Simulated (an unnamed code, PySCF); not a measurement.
# The cost of calculations on C5H6NP

C5H6NP (SMILES Cc1ccncp1) has 13 atoms, and is taken here as neutral and with spin multiplicity 1. A run at the CCSD(T)/def2-SVP level (132 basis functions) needed 18 s in the unnamed code, on 4 threads of an Arm Neoverse V1.

Neighbour distances: C–P 1.76 Å, C–N 1.33 to 1.34 Å, C–C 1.40 to 1.50 Å, C–H 1.10 Å. Single points, computed with the unnamed code. Each run used 4 threads of an Arm Neoverse V1.
- MP2 (def2-TZVPP, 312 functions; 11 frozen orbitals): 8.4 s; energy −589.23930 hartree, correlation energy −1.14710 hartree
- CCSD(T) (def2-SVP, 132 functions; 11 frozen orbitals): 18 s; energy −588.72940 hartree, correlation energy −1.02897 hartree

No cost ratio is given, since the runs differ in settings.

Another geometry was used too. Neighbour distances: C–P 1.75 Å, C–N 1.31 to 1.32 Å, C–C 1.38 to 1.50 Å, C–H 1.08 to 1.09 Å. TDDFT calculation with polarisability, run with PySCF 2.14.0 (with in-house routines). Settings: def2-SVPD (192 functions); density fitting; PBE0 (6 singlets and 2 triplets). Result: lowest singlet excitation 3.78 eV, HOMO–LUMO gap 5.30 eV.

Neighbour distances: C–P 1.75 Å, C–N 1.31 to 1.32 Å, C–C 1.38 to 1.50 Å, C–H 1.08 to 1.09 Å. Single point, computed with the unnamed code. Settings: def2-SVP (132 functions); no search from other starts. r²SCAN-D4 took 2.0 s on 4 threads of an Arm Neoverse V1. Result: energy −589.76865 hartree.

The CCSD(T)/def2-SVP run was launched with `dft run input.yaml --threads 4 --pin off --max-ram 7830MiB --events-out events.jsonl --progress --plain --runs-dir runs`.

Times are wall-clock times, each measured once on a host shared with other jobs, which makes it rough. The times of the unnamed code are those of a development build of December 2026. Unless noted, its times include a search for a lower state from other starts. Results belong to these settings; their convergence is not shown here.
